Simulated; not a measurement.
# Be7S: results and run times by method

The system is a periodic cell of composition Be7S. A run at the r²SCAN level (8 atoms, 10×8×6 k mesh) took 82 s, on 1 thread of an AMD EPYC 7R43 (Zen 3).

Cell: 8 atoms, space group P1, edges of 3.588, 4.509 and 5.301 Å, angles of 85.7°, 70.5° and 88.8°, 10.08 Å³ per atom. Single points with forces and stress, run with an electronic-structure code. Settings: no spin polarisation. Hardware for each run: 1 thread of an AMD EPYC 7R43 (Zen 3).

| Method | Basis | k mesh | Gap (eV) | Pressure (GPa) | Largest force (eV/Å) | Wall time |
| --- | --- | --- | --- | --- | --- | --- |
| PBE | PAW, 420 eV | 6×6×4 | none | 0.0 | 0.037 | 9.2 s |
| r²SCAN | PAW, 500 eV | 10×8×6 | none | 0.4 | 0.094 | 82 s |

No cost ratio is given, since the runs differ in settings.

The r²SCAN run was launched with `dft run input.yaml --threads 1 --pin off --max-ram 2560MiB --backend cpu --events-out ev --progress --plain --runs-dir out`.

Each time is the wall time of a single run on a host shared with other jobs, which makes it rough. The times of the program are those of a development build of December 2026. The results hold for the settings shown, and need not be converged.
